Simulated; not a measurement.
# Timings for CH2CuO: PBE, CCSD(T) and more

CH2CuO (SMILES C=O.[Cu+]) has 5 atoms, and is taken here with a charge of +1 and with spin multiplicity 1. A run at the CCSD(T)/def2-TZVPPD level (178 basis functions) took 9.5 s, on 4 threads of an Arm Neoverse V2. Every run below took under ten seconds.

Neighbour distances: C–O 1.22 Å, C–H 1.10 Å. No bond of normal length joins Cu and CH2O, which come within 3.80 Å. Single points, computed with an electronic-structure code. Settings: def2-TZVPPD (178 functions). Each run used 4 threads of an Arm Neoverse V2.

| Method | Energy (hartree) | Correlation energy (hartree) | HOMO–LUMO gap (eV) | Wall time | Notes |
| --- | --- | --- | --- | --- | --- |
| PBE-D4 | −1754.39020 | – | – | 2.4 s |  |
| r²SCAN-D4 | −1754.67930 | – | – | 4.1 s |  |
| B3LYP-D4 | −1754.82244 | – | – | 3.0 s |  |
| PBE0-D4 | −1754.39647 | – | 1.78 | 1.4 s |  |
| ωB97M-V | −1754.64525 | – | – | 4.3 s |  |
| CCSD(T) | −1753.44775 | −0.82694 | – | 9.5 s | 11 frozen orbitals |

With matching settings and hardware, r²SCAN-D4 took about 1.7 times as long as PBE-D4, ωB97M-V about 1.8 times and CCSD(T) about 4.0 times.

The CCSD(T) run was launched with `dft run in.yaml --threads 4 --pin off --events-out ev --progress --plain --max-ram 9574MiB`.

Times are wall-clock times, each measured once on a shared host, where other jobs can slow it. The program was a development build of December 2026, and later builds may differ in speed. Unless noted, its times include a search for a lower state from other starts. The results hold for the settings shown, and need not be converged.
